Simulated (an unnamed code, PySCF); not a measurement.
# Timings for C4H7NO: r²SCAN and more

C4H7NO (SMILES C=CN=COC) has 13 atoms, and is taken here as neutral and with spin multiplicity 1. A TDDFT calculation at the PBE0/def2-SVPD level (179 basis functions) finished in PySCF.

Neighbour distances: C–O 1.34 to 1.42 Å, C–N 1.25 to 1.37 Å, C–C 1.33 Å, C–H 1.07 to 1.09 Å. Single points, computed with the unnamed code. Hardware for each run: 2 threads of an Intel Xeon at 2.7 GHz.

| Method | Basis | Energy (hartree) | Wall time | Notes |
| --- | --- | --- | --- | --- |
| r²SCAN-D4 | def2-SVP (119 functions) | −286.17712 | 1.8 s | no search from other starts |
| HF | STO-3G (37 functions) | −281.17737 | 0.37 s |  |

No ratio is drawn from the two times, since the runs differ in settings.

Another geometry was used too. Neighbour distances: C–O 1.34 to 1.41 Å, C–N 1.25 to 1.37 Å, C–C 1.33 Å, C–H 1.07 to 1.09 Å. TDDFT calculation with polarisability, run with PySCF 2.14.0 (with in-house routines). Settings: def2-SVPD (179 functions); density fitting; PBE0 (6 singlets and 2 triplets). Result: lowest singlet excitation 5.08 eV, HOMO–LUMO gap 6.50 eV.

The r²SCAN-D4/def2-SVP run was launched with `dft run input.yaml --threads 2 --pin off --max-ram 4350MiB --events-out events.jsonl --progress --plain --runs-dir runs`.

Each time is the wall time of a single run on a host shared with other jobs, which makes it rough. The unnamed code was a development build of December 2026, and later builds may differ in speed. Unless noted, its times include a search for a lower state from other starts. The results hold for the settings shown, and need not be converged.
